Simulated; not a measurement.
# NaCl at 2 levels of theory: results, times and hardware

The system is a periodic cell of composition NaCl. A run at the HSE06 level (2 atoms, 6×6×6 k mesh) finished in 5.3 min, on 1 thread of an Arm Neoverse V2.

Cell: 2 atoms, edges of 4.415 Å, angles of 119.6°, 119.6° and 90.6°, 30.58 Å³ per atom. Single points with forces, stress, bands on a path, DOS and populations, run with an electronic-structure code. Settings: plane waves to 420 eV with PAW; no spin polarisation. Each one ran with 1 thread of an Arm Neoverse V2.

| Method | k mesh | Gap (eV) | Pressure (GPa) | Wall time | Notes |
| --- | --- | --- | --- | --- | --- |
| PBE | 8×8×8 | 4.84 | 0.0 | 22 s | also Bader charges |
| HSE06 | 6×6×6 | 6.14 | −0.3 | 5.3 min | also fields on a grid |

No cost ratio is given, since the runs differ in settings.

The HSE06 run was launched with `dft run input.yaml --threads 1 --pin off --max-ram 2560MiB --backend cpu --events-out ev --progress --plain --runs-dir out`.

Each time is the wall time of a single run on a host shared with other jobs, which makes it rough. The program was a development build of December 2026, and later builds may differ in speed. Gaps are read on the k mesh, which can miss the band edges. The results hold for the settings shown, and need not be converged.
